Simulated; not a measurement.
How long does CCSD(T) take for Ga2N2?

Ga2N2 has 4 atoms, and is taken here as neutral and with spin multiplicity 1. A run at the CCSD(T)/def2-TZVPP level (158 basis functions) finished in 60 s, on 2 threads of an Arm Neoverse V1, building on an earlier run. Every run below took under five minutes.

Neighbour distances: Ga–N 2.18 to 2.41 Å, N–N 1.17 Å. Single points, run with an electronic-structure code. Settings: no search from other starts; started from an earlier run. Each run used 2 threads of an Arm Neoverse V1.

Method     Basis                       Energy (hartree)  Correlation energy (hartree)  HOMO–LUMO gap (eV)  Wall time  Notes
BLYP-D4    def2-TZVP (158 functions)   −3959.39889       –                             0.53                2.1 s
PBE-D4     def2-TZVP (158 functions)   −3958.55199       –                             0.57                1.9 s
B97M-V     def2-TZVP (158 functions)   −3958.46956       –                             0.74                8.5 s
r²SCAN-D4  def2-TZVP (158 functions)   −3959.14974       –                             0.83                4.5 s
HF         6-31G (72 functions)        −3954.64061       –                             6.10                0.90 s
B3LYP-D4   def2-TZVP (158 functions)   −3959.34742       –                             1.77                3.4 s
HSE06-D4   def2-TZVP (158 functions)   −3958.59732       –                             1.39                3.7 s
LC-ωPBE    def2-TZVP (158 functions)   −3958.60883       –                             6.16                3.1 s
B2PLYP     def2-TZVP (158 functions)   −3958.43174       –                             –                   6.0 s      20 frozen orbitals
MP2        def2-TZVP (158 functions)   −3956.21118       −0.81695                      –                   4.0 s      20 frozen orbitals
RPA@PBE    def2-TZVP (158 functions)   −3956.54187       −1.21657                      –                   5.5 s      20 frozen orbitals
CCSD(T)    def2-TZVPP (158 functions)  −3956.24148       −0.84725                      –                   60 s       20 frozen orbitals

No ratio to PBE-D4/def2-TZVP is drawn for the higher levels, because of different settings or a start from an earlier run.

The CCSD(T)/def2-TZVPP run was launched with:
    dft run in.yaml --threads 2 --pin off --events-out ev --progress --plain --max-ram 4352MiB

Times are wall-clock times, each measured once on a shared host, where other jobs can slow it. The times of the program are those of a development build of December 2026. The results hold for the settings shown, and need not be converged.
